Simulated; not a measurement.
# C8H10N2Ni at 2 levels of theory: results, times and hardware

C8H10N2Ni has 21 atoms, and is taken here with a charge of +1 and with spin multiplicity 2. A run at the PBE0-D4/def2-TZVP level (415 basis functions) took 76 s, on 4 threads of an AMD EPYC 9R45 (Zen 5), building on an earlier run. Every run below took under five minutes.

Neighbour distances include: Ni–N 2.01 to 2.02 Å, Ni–C 1.91 to 1.95 Å, C–N 1.28 to 1.44 Å, C–C 1.22 to 1.48 Å. Single points, computed with an electronic-structure code. Settings: def2-TZVP (415 functions); unrestricted; no search from other starts; started from an earlier run. Each run used 4 threads of an AMD EPYC 9R45 (Zen 5).

| Method | Energy (hartree) | Wall time |
| --- | --- | --- |
| PBE-D4 | −1927.81035 | 6.0 s |
| PBE0-D4 | −1927.80550 | 76 s |

No ratio is drawn from the two times, because of a start from an earlier run.

The PBE0-D4 run was launched with `dft run in.yaml --threads 4 --pin off --events-out ev --progress --plain --max-ram 9574MiB`.

Each time is the wall time of a single run on a shared host, where other jobs can slow it. The program was a development build of December 2026, and later builds may differ in speed. The results hold for the settings shown, and need not be converged.
